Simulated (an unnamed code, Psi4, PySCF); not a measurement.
The cost of calculations on C2H6BN

C2H6BN (SMILES [BH3-]C#[N+]C) has 10 atoms, and is taken here as neutral and with spin multiplicity 1.

Neighbour distances: C–N 1.16 to 1.41 Å, B–C 1.53 Å, C–H 1.09 Å, B–H 1.21 Å. Single points, computed with the unnamed code. Settings: cc-pVDZ (86 functions). Each one ran with 1 thread of an Arm Neoverse V1.

Method    Energy (hartree)  Correlation energy (hartree)  HOMO–LUMO gap (eV)  Wall time  Notes
PBE       −159.16531        –                             5.76                5.1 s
revPBE    −159.34370        –                             5.79                5.4 s
r²SCAN    −159.28684        –                             6.30                9.6 s
HF        −158.32638        –                             15.24               2.1 s
B3LYP     −159.39359        –                             7.58                5.7 s
HSE06     −159.17749        –                             7.27                6.0 s
PBE0      −159.18692        –                             8.05                5.1 s
B2PLYP    −159.20428        –                             –                   8.1 s      4 frozen orbitals
MP2       −158.85575        −0.52936                      –                   2.5 s      4 frozen orbitals
RPA@PBE0  −159.09929        −0.79320                      –                   11 s       4 frozen orbitals
CCSD(T)   −158.91925        −0.59286                      –                   20 s       4 frozen orbitals

At the same numerical settings on the same kind of machine, B2PLYP took about 1.5 times as long as revPBE, MP2 about 0.47 times and RPA@PBE0 about 1.9 times. A ratio under one can come from fewer iterations or a quieter host. No ratio to revPBE is drawn for CCSD(T), since the runs differ in settings. MP2 gives 89 % of the correlation energy of CCSD(T).

The geometry is the same as above. Single points, computed with Psi4 1.11. Settings: cc-pVDZ (86 functions).

Method  Energy (hartree)  Correlation energy (hartree)  HOMO–LUMO gap (eV)  Dipole (D)  Notes
PBE     −159.16531        –                             5.76                6.28        also forces
M06-L   −159.37416        –                             6.22                6.33        also forces
HF      −158.32638        –                             15.24               6.91
PBE0    −159.18692        –                             8.05                6.49
B2PLYP  −159.20428        –                             –                   –           4 frozen orbitals; density fitting for correlation
MP2     −158.85575        −0.52936                      –                   –           4 frozen orbitals
MP3     −158.88851        −0.56213                      –                   –           4 frozen orbitals
CCSD    −158.89909        −0.57271                      –                   –           4 frozen orbitals

MP2 gives 92 % of the correlation energy of CCSD.

Another geometry was used too. Neighbour distances: C–N 1.16 to 1.40 Å, B–C 1.54 Å, C–H 1.10 Å, B–H 1.22 Å. NMR calculations, run with PySCF 2.14.0 (with in-house routines). Settings: pcSseg-2 (228 functions); density fitting. Hardware for each run: 1 thread of an Arm Neoverse V2.

Method  Mean C shielding (ppm)  Mean H shielding (ppm)  HOMO–LUMO gap (eV)
PBE     87.8                    28.97                   5.61
B3LYP   86.0                    29.23                   7.40

The CCSD/cc-pVDZ run was launched with:
    psi4 -n 1 job.inp job.out

Each time is the wall time of a single run on a host shared with other jobs, which makes it rough. The unnamed code was a development build of December 2026, and later builds may differ in speed. Unless noted, its times include a search for a lower state from other starts. The results hold for the settings shown, and need not be converged.
